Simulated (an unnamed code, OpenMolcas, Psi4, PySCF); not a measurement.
# What PBE and CCSD(T) cost for C2H6Al

C2H6Al (SMILES [CH3][Al][CH3]) has 9 atoms, and is taken here as neutral and with spin multiplicity 4, which need not be its ground state. A run at the CCSD(T)/def2-SVPD level (112 basis functions) needed 1.7 min in the unnamed code, on 1 thread of an Arm Neoverse V2.

Neighbour distances: Al–C 1.97 Å, C–H 1.09 to 1.10 Å. Single points, run with the unnamed code. Settings: def2-SVPD (112 functions); unrestricted. Each run used 1 thread of an Arm Neoverse V2.

| Method | Energy (hartree) | Correlation energy (hartree) | Wall time | Notes |
| --- | --- | --- | --- | --- |
| PBE | −321.66019 | – | 12 s |  |
| revPBE | −321.84382 | – | 11 s |  |
| r²SCAN | −321.83825 | – | 22 s |  |
| HF | −320.82379 | – | 13 s |  |
| B3LYP | −321.93557 | – | 14 s |  |
| BHLYP | −321.84924 | – | 14 s |  |
| PBE0 | −321.69774 | – | 15 s |  |
| MP2 | −321.16179 | −0.33800 | 7.2 s | 7 frozen orbitals |
| CCSD(T) | −321.22807 | −0.40428 | 1.7 min | 7 frozen orbitals |

No ratio to PBE is drawn for the higher levels, because of different settings or searches for a lower state. MP2 gives 84 % of the correlation energy of CCSD(T). The T1 diagnostic reaches 0.050, so coupled cluster is less dependable here than usual.

The geometry is the same as above. Single points, computed with PySCF 2.14.0. Settings: def2-SVPD (112 functions); unrestricted. Each run used 1 thread of an Arm Neoverse V1.

| Method | Energy (hartree) | Dipole (D) | Notes |
| --- | --- | --- | --- |
| M06-2X | −321.83751 | 2.86 |  |
| B2PLYP | −321.68635 | – | 7 frozen orbitals |

The geometry is the same as above. Single points, run with OpenMolcas 26.06. Settings: def2-SVPD (112 functions); unrestricted. Each one ran with 1 thread of an Intel Xeon Platinum 8375C (Ice Lake).

| Method | Energy (hartree) | Dipole (D) |
| --- | --- | --- |
| PBE | −321.66019 | 2.91 |
| r²SCAN | −321.83826 | 2.94 |
| HF | −320.82208 | 3.37 |
| B3LYP | −321.93557 | 2.88 |

The geometry is the same as above. Single points, computed with Psi4 1.11. Settings: def2-SVPD (112 functions); unrestricted.

| Method | Energy (hartree) | Correlation energy (hartree) | Dipole (D) | Notes |
| --- | --- | --- | --- | --- |
| r²SCAN | −321.83824 | – | 2.94 | also forces |
| HF | −320.82208 | – | 3.37 |  |
| B3LYP | −321.93557 | – | 2.88 | also forces |
| MP2 | −321.16635 | −0.34426 | – | 7 frozen orbitals |

No ratio to r²SCAN is drawn for B3LYP or MP2, since the runs differ in hardware or settings.

The CCSD(T) run was launched with `dft run molecule.yaml --threads 1 --pin off --max-ram 3480MiB --events-out events.jsonl --progress --plain --runs-dir runs`.

Times are wall-clock times, each measured once on a shared host, where other jobs can slow it. The unnamed code was a development build of December 2026, and later builds may differ in speed. Unless noted, its times include a search for a lower state from other starts. Results belong to these settings; their convergence is not shown here.
